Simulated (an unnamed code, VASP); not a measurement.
What LDA and r²SCAN cost for SrAl2

The system is a crystal of composition SrAl2. A run at the r²SCAN level (6 atoms, 4×4×4 k mesh) took 2.5 min in VASP, with 1 MPI rank on an Intel Xeon Platinum 8259CL (Cascade Lake).

Cell: 6 atoms, space group Fd-3m, edges of 5.839 Å, angles of 60°, 23.46 Å³ per atom. Single points, run with VASP 6.6.1. Settings: plane waves to 520 eV with PAW (Al, Sr_sv); no spin polarisation.

Method  k mesh  Gap (eV)  Pressure (GPa)  Wall time  Hardware
LDA     5×5×5   none      −2.6            42 s       1 MPI rank, AMD EPYC 7R13 (Zen 3)
r²SCAN  4×4×4   none      0.0             2.5 min    1 MPI rank, Intel Xeon Platinum 8259CL (Cascade Lake)

No ratio is drawn from the two times, since the runs differ in hardware and settings. The time of r²SCAN includes a first step with PBE, which took 45 s.

Starting cell: 6 atoms, space group Fd-3m, edges of 5.882 Å, angles of 60°, 23.98 Å³ per atom. Relaxation of cell and atoms, run with the unnamed code. Settings: plane waves to 500 eV with PAW; a 4×4×4 k mesh; no spin polarisation. r²SCAN result: relaxed volume 23.45 Å³/atom, no gap.

Each step of the r²SCAN (VASP) run was launched with:
    mpirun -np 1 vasp_std > vasp.out

Times are wall-clock times, each measured once on a shared host, where other jobs can slow it. The results hold for the settings shown, and need not be converged.
